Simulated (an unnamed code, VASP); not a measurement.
# What PBE and B3LYP cost for WPt

The system is a crystal of composition WPt. A run at the B3LYP level (2 atoms, 6×6×6 k mesh) finished in 15 s in the unnamed code, on one NVIDIA H100 GPU and 2 threads of an AMD EPYC 7R13 (Zen 3).

Cell: 2 atoms, space group R-3m, edges of 4.888 Å, angles of 33.5°, 15.80 Å³ per atom. Single points with forces and stress, computed with the unnamed code. Settings: no spin polarisation.

| Method | Basis | k mesh | Gap (eV) | Pressure (GPa) | Wall time | Hardware | Notes |
| --- | --- | --- | --- | --- | --- | --- | --- |
| PBE | PAW, 420 eV | 11×11×11 | none | −1.4 | 6.0 s | 2 threads, Intel Xeon at 2.5 GHz (Skylake/Cascade Lake) | also fields on a grid |
| r²SCAN | PAW, 500 eV | 11×11×11 | none | −6.9 | 18 s | 2 threads, Intel Xeon at 2.5 GHz (Skylake/Cascade Lake) | also bands on a path and band characters |
| HF | PAW, 420 eV | 6×6×6 | none | −1.2 | 49 s | 1 × NVIDIA H100 + 2 threads, AMD EPYC 7R13 (Zen 3) |  |
| B3LYP | PAW, 420 eV | 6×6×6 | none | 1.9 | 15 s | 1 × NVIDIA H100 + 2 threads, AMD EPYC 7R13 (Zen 3) |  |
| HSE06 | PAW, 420 eV | 6×6×6 | none | −10.1 | 16 s | 1 × NVIDIA H100 + 2 threads, AMD EPYC 7R13 (Zen 3) |  |
| PBE0 | PAW, 420 eV | 6×6×6 | none | −9.9 | 21 s | 1 × NVIDIA H100 + 2 threads, AMD EPYC 7R13 (Zen 3) |  |

No ratio to PBE is drawn for the higher levels, since the runs differ in hardware or settings.

The starting cell is the same as above. Relaxations of cell and atoms, run with the unnamed code. Settings: plane waves to 420 eV with PAW; no spin polarisation.

| Method | k mesh | Relaxed volume (Å³/atom) | Gap (eV) | Wall time | Hardware | Notes |
| --- | --- | --- | --- | --- | --- | --- |
| PBE | 11×11×11 | 15.72 | none | 26 s | 2 threads, Intel Xeon at 2.5 GHz (Skylake/Cascade Lake) |  |
| HSE06 | 6×6×6 | 15.27 | none | 86 s | 1 × NVIDIA H100 + 2 threads, AMD EPYC 7R13 (Zen 3) | also fields on a grid |

No ratio is drawn from the two times, since the runs differ in hardware and settings.

The cell is the same as at the start above. Single points with forces and stress, run with VASP 6.6.1. Settings: no spin polarisation.

| Method | Basis | k mesh | Gap (eV) | Pressure (GPa) | Hardware | Notes |
| --- | --- | --- | --- | --- | --- | --- |
| PBE | PAW (Pt, W_sv), 520 eV | 11×11×11 | none | −1.3 | 1 MPI rank, Intel Xeon Platinum 8488C (Sapphire Rapids) |  |
| r²SCAN | PAW (Pt, W_sv), 520 eV | 9×9×9 | none | −6.0 | 1 MPI rank, AMD EPYC 7R13 (Zen 3) | also fields on a grid |
| HSE06 | PAW (Pt, W_sv), 400 eV | 6×6×6 | none | −10.2 | 1 MPI rank, Intel Xeon Platinum 8559C (Emerald Rapids) |  |

Each step of the HSE06 (VASP) run was launched with `mpirun -np 1 vasp_std > vasp.out`.

Each time is the wall time of a single run on a shared host, where other jobs can slow it. Other jobs may have used the GPU too. The times of the unnamed code are those of a development build of December 2026. The results hold for the settings shown, and need not be converged.
